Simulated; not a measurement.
# How long does PBE0 take for Si10H14O?

Si10H14O has 25 atoms, and is taken here with a charge of +1 and with spin multiplicity 2. A run at the PBE0-D4/def2-SVP level (264 basis functions) took 27 s, on 4 threads of an Arm Neoverse V2. Every run below took under a minute.

Neighbour distances: Si–Si 2.35 to 2.36 Å, Si–O 1.56 Å, Si–H 1.51 Å. Single points, run with an electronic-structure code. Settings: def2-SVP (264 functions); unrestricted; no search from other starts. Each run used 4 threads of an Arm Neoverse V2.
- PBE-D4 (started from an earlier run): 37 s; energy −2975.85685 hartree
- PBE0-D4: 27 s; energy −2976.13086 hartree

No ratio is drawn from the two times, since the runs differ in settings.

The PBE0-D4 run was launched with `dft run in.yaml --threads 4 --pin off --events-out ev --progress --plain --max-ram 6963MiB`.

Each time is the wall time of a single run on a host shared with other jobs, which makes it rough. The program was a development build of December 2026, and later builds may differ in speed. Results belong to these settings; their convergence is not shown here.
